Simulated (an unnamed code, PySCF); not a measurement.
# What PBE and full CI cost for AlSiH5

AlSiH5 has 7 atoms, and is taken here with a charge of +1 and with spin multiplicity 2. A run at the full CI/STO-3G level (23 basis functions) needed 27 s in the unnamed code, on 1 thread of an Arm Neoverse V1.

Neighbour distances: Al–Si 2.42 Å, Si–H 1.48 Å, Al–H 1.57 Å. Single points, computed with the unnamed code. Settings: STO-3G (23 functions); unrestricted. Each one ran with 1 thread of an Arm Neoverse V1.

| Method | Energy (hartree) | Correlation energy (hartree) | Wall time | Notes |
| --- | --- | --- | --- | --- |
| PBE | −527.99898 | – | 3.9 s |  |
| revPBE | −528.20804 | – | 3.9 s |  |
| r²SCAN | −528.26464 | – | 8.7 s |  |
| HF | −527.23084 | – | 0.30 s |  |
| B3LYP | −528.33567 | – | 3.9 s |  |
| HSE06 | −528.06836 | – | 4.5 s |  |
| ωB97M-V | −528.34469 | – | 49 s |  |
| B2PLYP | −528.03312 | – | 4.5 s | 10 frozen orbitals |
| MP2 | −527.30234 | −0.07150 | 0.30 s | 10 frozen orbitals |
| CCSD(T) | −527.34226 | −0.11142 | 0.42 s | 10 frozen orbitals |
| CCSDT | −527.34289 | −0.11206 | 1.0 s | 10 frozen orbitals |
| CCSDT(Q) | −527.34289 | −0.11206 | 1.2 s | 10 frozen orbitals |
| CCSDTQ | −527.34289 | −0.11206 | 29 s | 10 frozen orbitals |
| full CI | −527.34288 | – | 27 s | 10 frozen orbitals |

No ratio to PBE is drawn for the higher levels, because of different settings or searches for a lower state. CCSDTQ lies 0.63 millihartree below CCSD(T).

The geometry is the same as above. Single points, run with PySCF 2.14.0. Settings: STO-3G (23 functions); unrestricted. Each run used 1 thread of an AMD EPYC 7R43 (Zen 3).

| Method | Energy (hartree) | Correlation energy (hartree) | Notes |
| --- | --- | --- | --- |
| r²SCAN | −528.26463 | – |  |
| B3LYP | −528.33567 | – |  |
| B2PLYP | −528.03312 | – | 10 frozen orbitals |
| MP2 | −527.30234 | −0.07150 | 10 frozen orbitals |
| CISD | −527.33416 | −0.10332 | 10 frozen orbitals |
| CCSD(T) | −527.34226 | −0.11142 | 10 frozen orbitals |
| CCSDT | −527.34289 | −0.11206 | 10 frozen orbitals |

CCSDT lies 0.63 millihartree below CCSD(T).

The full CI run was launched with `dft run input.yaml --threads 1 --pin off --max-ram 2610MiB --events-out events.jsonl --progress --plain --runs-dir runs`.

Each time is the wall time of a single run on a shared host, where other jobs can slow it. The times of the unnamed code are those of a development build of December 2026. Unless noted, its times include a search for a lower state from other starts. The results hold for the settings shown, and need not be converged.
